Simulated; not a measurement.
# C3H10OSi: results and run times by method

C3H10OSi (SMILES CC([SiH3])CO) has 15 atoms, and is taken here as neutral and with spin multiplicity 1. A run at the CCSD(T)/def2-TZVPP level (306 basis functions) finished in 15 min, on 4 threads of an Arm Neoverse V1.

Neighbour distances include: Si–C 1.88 Å, C–O 1.42 Å, C–C 1.51 to 1.53 Å, Si–H 1.49 Å. Single points, run with an electronic-structure code. Each run used 4 threads of an Arm Neoverse V1.

| Method | Basis | Energy (hartree) | Correlation energy (hartree) | HOMO–LUMO gap (eV) | Dipole (D) | Wall time | Notes |
| --- | --- | --- | --- | --- | --- | --- | --- |
| PBE-D4 | def2-TZVPP (306 functions) | −484.73097 | – | 6.11 | 1.22 | 3.4 s | also forces |
| r²SCAN-D4 | def2-TZVPP (306 functions) | −484.98923 | – | 6.98 | 1.22 | 6.5 s | also forces |
| PBE0-D4 | def2-TZVPP (306 functions) | −484.78481 | – | 8.60 | – | 4.0 s |  |
| ωB97M-V | def2-TZVPP (306 functions) | −485.00569 | – | 12.56 | 1.24 | 16 s | also forces |
| ωB97X-V | def2-TZVPP (306 functions) | −485.02705 | – | 13.02 | – | 11 s |  |
| B2PLYP | def2-TZVPP (306 functions) | −484.83929 | – | – | – | 8.0 s | 9 frozen orbitals |
| MP2 | def2-QZVPP (598 functions) | −484.27868 | −0.96248 | – | – | 39 s | 9 frozen orbitals |
| CCSD(T) | def2-TZVPP (306 functions) | −484.29054 | −0.99266 | – | – | 15 min | 9 frozen orbitals |

On like hardware and at like settings, r²SCAN-D4/def2-TZVPP took about 1.9 times as long as PBE-D4/def2-TZVPP, and ωB97M-V/def2-TZVPP about 4.5 times. No ratio to PBE-D4/def2-TZVPP is drawn for the other higher levels, since the runs differ in settings.

The CCSD(T)/def2-TZVPP run was launched with `dft run in.yaml --threads 4 --pin off --events-out ev --progress --plain --max-ram 10444MiB`.

Each time is the wall time of a single run on a host shared with other jobs, which makes it rough. The times of the program are those of a development build of December 2026. Unless noted, its times include a search for a lower state from other starts. Results belong to these settings; their convergence is not shown here.
